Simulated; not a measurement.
# The cost of calculations on B2SiNH6F

B2SiNH6F has 11 atoms, and is taken here as neutral and with spin multiplicity 1. A run at the CCSD(T)/def2-TZVPP level (250 basis functions) finished in 36 s, on 4 threads of an AMD EPYC 9R45 (Zen 5).

Neighbour distances include: Si–F 1.61 Å, Si–N 1.87 Å, B–Si 1.96 to 1.99 Å, B–N 1.59 Å. Single points, computed with an electronic-structure code. Each run used 4 threads of an AMD EPYC 9R45 (Zen 5).

| Method | Basis | Energy (hartree) | Correlation energy (hartree) | HOMO–LUMO gap (eV) | Dipole (D) | Wall time | Notes |
| --- | --- | --- | --- | --- | --- | --- | --- |
| PBE-D4 | def2-TZVPP (250 functions) | −497.12874 | – | 2.12 | 2.98 | 0.95 s | also forces |
| r²SCAN-D4 | def2-TZVPP (250 functions) | −497.39183 | – | 2.50 | 3.06 | 1.4 s | also forces |
| PBE0-D4 | def2-TZVPP (250 functions) | −497.17318 | – | 3.91 | – | 0.95 s |  |
| ωB97M-V | def2-TZVPP (250 functions) | −497.41988 | – | 7.77 | 3.12 | 3.3 s | also forces |
| ωB97X-V | def2-TZVPP (250 functions) | −497.41320 | – | 8.11 | – | 2.5 s |  |
| B2PLYP | def2-TZVPP (250 functions) | −497.24880 | – | – | – | 1.9 s | 9 frozen orbitals |
| MP2 | def2-QZVPP (478 functions) | −496.68160 | −0.86078 | – | – | 7.0 s | 9 frozen orbitals |
| CCSD(T) | def2-TZVPP (250 functions) | −496.67723 | −0.87531 | – | – | 36 s | 9 frozen orbitals |

At the same numerical settings on the same kind of machine, B2PLYP/def2-TZVPP took about 0.78 times as long as ωB97X-V/def2-TZVPP, and CCSD(T)/def2-TZVPP about 14 times. A ratio under one can come from fewer iterations or a quieter host. No ratio to ωB97X-V/def2-TZVPP is drawn for MP2/def2-QZVPP, since the runs differ in settings.

The CCSD(T)/def2-TZVPP run was launched with `dft run in.yaml --threads 4 --pin off --events-out ev --progress --plain --max-ram 10444MiB`.

Each time is the wall time of a single run on a host shared with other jobs, which makes it rough. The times of the program are those of a development build of December 2026. Unless noted, its times include a search for a lower state from other starts. The results hold for the settings shown, and need not be converged.
